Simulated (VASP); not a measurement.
# Timings for Se: PBE, r²SCAN and more

The system is a crystal of composition Se. A relaxation of cell and atoms at the r²SCAN level (2 atoms, 6×6×6 k mesh) finished in 18 min in VASP, with 1 MPI rank on a virtual AMD Turin.

Starting cell: 2 atoms, space group I4_1/amd, edges of 4.421 Å, angles of 97.4°, 97.4° and 137.8°, 27.08 Å³ per atom. Relaxations of cell and atoms, computed with VASP 6.6.1. Settings: plane waves to 600 eV with PAW (Se); a 6×6×6 k mesh; no spin polarisation.
- PBE: 35 s with 1 MPI rank on an Intel Xeon 6975P-C (Granite Rapids); relaxed volume 22.77 Å³/atom, no gap
- PBEsol: 52 s with 1 MPI rank on an AMD EPYC 9R45 (Zen 5); relaxed volume 21.54 Å³/atom, no gap
- r²SCAN: 18 min with 1 MPI rank on a virtual AMD Turin; relaxed volume 22.55 Å³/atom, no gap

No ratio to PBE is drawn for r²SCAN, since the runs differ in hardware and settings. The cell relaxes to 22.55 Å³ per atom with r²SCAN, against 22.77 with PBE. The time of r²SCAN includes a first step with PBE, which took 32 s. A busy host probably lengthened the runs of PBE and r²SCAN.

Each step of the r²SCAN run was launched with `mpirun -np 1 vasp_std > vasp.out`.

Each time is the wall time of a single run on a shared host, where other jobs can slow it. Results belong to these settings; their convergence is not shown here.
